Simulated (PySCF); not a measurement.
# How long does CCSD(T) take for Si2NH9F2?

Si2NH9F2 has 14 atoms, and is taken here as neutral and with spin multiplicity 1. A run at the CCSD(T)/def2-TZVP level (221 basis functions) needed 12 min in PySCF, on 2 threads of an Intel Xeon 6975P-C (Granite Rapids).

Neighbour distances: Si–N 1.80 to 1.84 Å, Si–H 1.47 to 1.50 Å, F–H 1.07 Å, N–H 1.02 to 1.13 Å. No bond of normal length joins Si2NH8, HF and F, which come within 1.22 Å. The geometry comes from a search for a transition state. Single points, run with PySCF 2.14.0. Settings: density fitting. Each run used 2 threads of an Intel Xeon 6975P-C (Granite Rapids).

| Method | Basis | Energy (hartree) | Correlation energy (hartree) | HOMO–LUMO gap (eV) | Dipole (D) | Wall time | Notes |
| --- | --- | --- | --- | --- | --- | --- | --- |
| PBE-D4 | def2-TZVPP (303 functions) | −838.45622 | – | 5.73 | 4.39 | 21 s |  |
| SVWN5 | def2-TZVPP (303 functions) | −834.93479 | – | 5.57 | 4.44 | 14 s |  |
| r²SCAN-D4 | def2-TZVPP (303 functions) | −838.85303 | – | 6.48 | 4.51 | 38 s |  |
| B3LYP-D4 | def2-TZVPP (303 functions) | −839.09119 | – | 7.65 | 4.61 | 17 s |  |
| PBE0-D4 | def2-TZVPP (303 functions) | −838.51904 | – | 8.05 | 4.62 | 17 s |  |
| ωB97M-V | def2-TZVPP (303 functions) | −838.88032 | – | 12.01 | 4.61 | 87 s |  |
| PBE-QIDH | def2-TZVPP (303 functions) | −838.31607 | – | – | – | 17 s | 13 frozen orbitals |
| MP2 | def2-TZVPP (303 functions) | −837.63823 | −1.04459 | – | – | 4.2 s | 13 frozen orbitals |
| CCSD(T) | def2-TZVP (221 functions) | −837.68722 | −1.09836 | – | – | 12 min | 13 frozen orbitals |

With matching settings and hardware, ωB97M-V/def2-TZVPP took about 4.1 times as long as PBE-D4/def2-TZVPP, PBE-QIDH/def2-TZVPP about 0.83 times and MP2/def2-TZVPP about 0.20 times. A ratio under one can come from fewer iterations or a quieter host. No ratio to PBE-D4/def2-TZVPP is drawn for CCSD(T)/def2-TZVP, since the runs differ in settings.

The CCSD(T)/def2-TZVP run was launched with `python input.py`.

Each time is the wall time of a single run on a shared host, where other jobs can slow it. Results belong to these settings; their convergence is not shown here.
